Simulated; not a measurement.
# How long does r²SCAN take for CHAlBF?

CHAlBF has 5 atoms, and is taken here with a charge of +1 and with spin multiplicity 2. A run at the r²SCAN-D4/def2-SVP level (65 basis functions) needed 1.4 s, on 1 thread of an Intel Xeon 6975P-C (Granite Rapids). Every run below took under ten seconds.

Neighbour distances include: Al–F 2.01 Å, Al–C 2.04 Å, Al–B 2.19 Å, B–F 1.35 Å. Single points, computed with an electronic-structure code. Settings: unrestricted. Each one ran with 1 thread of an Intel Xeon 6975P-C (Granite Rapids).
- r²SCAN-D4 (def2-SVP, 65 functions; no search from other starts): 1.4 s; energy −405.16466 hartree
- HF (STO-3G, 25 functions): 0.30 s; energy −399.16865 hartree

No cost ratio is given, since the runs differ in settings.

The r²SCAN-D4/def2-SVP run was launched with `dft run input.yaml --threads 1 --pin off --max-ram 2610MiB --events-out events.jsonl --progress --plain --runs-dir runs`.

Each time is the wall time of a single run on a host shared with other jobs, which makes it rough. The program was a development build of December 2026, and later builds may differ in speed. Unless noted, its times include a search for a lower state from other starts. The results hold for the settings shown, and need not be converged.
